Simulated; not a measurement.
# Timings for InSiNH: PBE, CCSD(T) and more

InSiNH has 4 atoms, and is taken here as neutral and with spin multiplicity 2. A run at the CCSD(T)/def2-TZVPP level (137 basis functions) needed 63 s, on 2 threads of an AMD EPYC 7B13 (Zen 3). Every run below took under five minutes.

Neighbour distances: In–N 2.09 Å, Si–N 1.60 Å, Si–H 1.53 Å. Single points, computed with an electronic-structure code. Settings: def2-TZVPP (137 functions); unrestricted; core potential. Each one ran with 2 threads of an AMD EPYC 7B13 (Zen 3).

| Method | Energy (hartree) | Correlation energy (hartree) | Wall time | Notes |
| --- | --- | --- | --- | --- |
| PBE-D4 | −534.77755 | – | 2.6 s |  |
| r²SCAN-D4 | −534.99127 | – | 6.0 s |  |
| B3LYP-D4 | −535.07610 | – | 3.2 s |  |
| PBE0-D4 | −534.79016 | – | 3.6 s |  |
| ωB97M-V | −534.88422 | – | 11 s |  |
| CCSD(T) | −533.77180 | −0.59902 | 63 s | 10 frozen orbitals |

No ratio to PBE-D4 is drawn for the higher levels, because of different settings or searches for a lower state.

The CCSD(T) run was launched with `dft run in.yaml --threads 2 --pin off --events-out ev --progress --plain --max-ram 4352MiB`.

Each time is the wall time of a single run on a shared host, where other jobs can slow it. The times of the program are those of a development build of December 2026. Unless noted, its times include a search for a lower state from other starts. Results belong to these settings; their convergence is not shown here.
